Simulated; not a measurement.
# Cr8: results and run times by method

The system is a slab of composition Cr8. A run at the r²SCAN+rVV10 level (8 atoms, 10×10×1 k mesh) finished in 2.8 min, on 2 threads of an AMD EPYC 7R13 (Zen 3). Every run below took under five minutes.

Starting cell: 8 atoms, edges of 3.811, 3.811 and 31.375 Å, angles of 90°. Relaxation of the atoms, run with an electronic-structure code. Further output: fields on a grid. Settings: plane waves to 420 eV with PAW (an earlier set); a 10×10×1 k mesh; no spin polarisation. PBE took 99 s on 4 threads of an Intel Xeon 6975P-C (Granite Rapids). Result: no gap.

Another structure of this composition: 8 atoms, edges of 3.774, 3.774 and 31.212 Å, angles of 90°. Single point with forces and fields on a grid, computed with an electronic-structure code. Settings: plane waves to 500 eV with PAW (an earlier set); a 10×10×1 k mesh; no spin polarisation. r²SCAN+rVV10 took 2.8 min on 2 threads of an AMD EPYC 7R13 (Zen 3). Result: no gap, largest force 0.396 eV/Å.

The r²SCAN+rVV10 run was launched with `dft run input.yaml --threads 2 --pin off --max-ram 32768MiB --backend cpu --events-out ev --progress --plain --runs-dir out`.

Each time is the wall time of a single run on a host shared with other jobs, which makes it rough. The program was a development build of December 2026, and later builds may differ in speed. The results hold for the settings shown, and need not be converged.
